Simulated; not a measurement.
Timings for ZnBHOF2: BLYP, CCSD(T) and more

ZnBHOF2 (SMILES [OH][Zn][B](F)F) has 6 atoms, and is taken here as neutral and with spin multiplicity 1. A run at the CCSD(T)/def2-TZVPP level (202 basis functions) took 85 s, on 4 threads of an Arm Neoverse V1.

Neighbour distances: Zn–O 1.78 Å, Zn–B 2.05 Å, B–F 1.32 Å, O–H 0.96 Å. Single points, run with an electronic-structure code. Each run used 4 threads of an Arm Neoverse V1.

Method     Basis                       Energy (hartree)  Correlation energy (hartree)  HOMO–LUMO gap (eV)  Dipole (D)  Wall time  Notes
BLYP-D4    def2-TZVPP (202 functions)  −2080.09104       –                             4.38                –           1.6 s
revPBE-D4  def2-TZVPP (202 functions)  −2079.81367       –                             4.40                –           1.4 s
B97M-V     def2-TZVPP (202 functions)  −2079.58289       –                             4.88                –           6.0 s
r²SCAN-D4  def2-TZVPP (202 functions)  −2079.87979       –                             4.91                1.28        3.2 s      also forces
HSE06-D4   def2-TZVPP (202 functions)  −2079.45849       –                             6.01                –           2.3 s
PBE0-D4    def2-TZVPP (202 functions)  −2079.47300       –                             6.80                –           1.9 s
ωB97X-V    def2-TZVPP (202 functions)  −2079.75587       –                             11.33               –           4.9 s
PBE-QIDH   def2-TZVPP (202 functions)  −2079.18725       –                             –                   –           3.7 s      13 frozen orbitals
MP2        def2-QZVPP (358 functions)  −2078.58233       −1.45270                      –                   –           10 s       13 frozen orbitals
RPA@PBE    def2-TZVPP (202 functions)  −2078.86961       −1.88550                      –                   –           3.4 s      13 frozen orbitals
CCSD(T)    def2-TZVPP (202 functions)  −2078.41221       −1.33867                      –                   –           85 s       13 frozen orbitals

With matching settings and hardware, PBE-QIDH/def2-TZVPP took about 2.4 times as long as BLYP-D4/def2-TZVPP, RPA@PBE/def2-TZVPP about 2.2 times and CCSD(T)/def2-TZVPP about 55 times. No ratio to BLYP-D4/def2-TZVPP is drawn for r²SCAN-D4/def2-TZVPP or MP2/def2-QZVPP, since the runs differ in settings.

The CCSD(T)/def2-TZVPP run was launched with:
    dft run in.yaml --threads 4 --pin off --events-out ev --progress --plain --max-ram 10444MiB

Times are wall-clock times, each measured once on a host shared with other jobs, which makes it rough. The times of the program are those of a development build of December 2026. Unless noted, its times include a search for a lower state from other starts. Results belong to these settings; their convergence is not shown here.
